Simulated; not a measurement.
# What PBE and CCSD(T) cost for CH9BOSi2

CH9BOSi2 (SMILES CB(O)[SiH2][SiH3]) has 14 atoms, and is taken here as neutral and with spin multiplicity 1. A run at the CCSD(T)/def2-TZVPP level (303 basis functions) finished in 7.2 min, on 4 threads of an Intel Xeon Platinum 8488C (Sapphire Rapids). Every run below took under ten minutes.

Neighbour distances include: Si–Si 2.34 Å, B–Si 2.04 Å, B–O 1.36 Å, B–C 1.56 Å. Single points, computed with an electronic-structure code. Each run used 4 threads of an Intel Xeon Platinum 8488C (Sapphire Rapids).

| Method | Basis | Energy (hartree) | Correlation energy (hartree) | HOMO–LUMO gap (eV) | Dipole (D) | Wall time | Notes |
| --- | --- | --- | --- | --- | --- | --- | --- |
| PBE-D4 | def2-TZVPP (303 functions) | −722.21902 | – | 4.55 | 0.68 | 2.4 s | also forces |
| r²SCAN-D4 | def2-TZVPP (303 functions) | −722.56698 | – | 5.03 | 0.65 | 3.6 s | also forces |
| B3LYP-D4 | def2-TZVPP (303 functions) | −722.77422 | – | 6.27 | 0.66 | 4.8 s | also forces |
| PBE0-D4 | def2-TZVPP (303 functions) | −722.29471 | – | 6.63 | – | 3.0 s |  |
| ωB97X-V | def2-TZVPP (303 functions) | −722.56726 | – | 11.04 | – | 7.0 s |  |
| B2PLYP | def2-TZVPP (303 functions) | −722.33629 | – | – | – | 6.0 s | 13 frozen orbitals |
| MP2 | def2-QZVPP (581 functions) | −721.49659 | −0.82703 | – | – | 25 s | 13 frozen orbitals |
| CCSD(T) | def2-TZVPP (303 functions) | −721.51494 | −0.86976 | – | – | 7.2 min | 13 frozen orbitals |

On like hardware and at like settings, r²SCAN-D4/def2-TZVPP took about 1.5 times as long as PBE-D4/def2-TZVPP, and B3LYP-D4/def2-TZVPP about 2.0 times. No ratio to PBE-D4/def2-TZVPP is drawn for the other higher levels, since the runs differ in settings.

The CCSD(T)/def2-TZVPP run was launched with `dft run in.yaml --threads 4 --pin off --events-out ev --progress --plain --max-ram 10444MiB`.

Each time is the wall time of a single run on a shared host, where other jobs can slow it. The times of the program are those of a development build of December 2026. Unless noted, its times include a search for a lower state from other starts. Results belong to these settings; their convergence is not shown here.
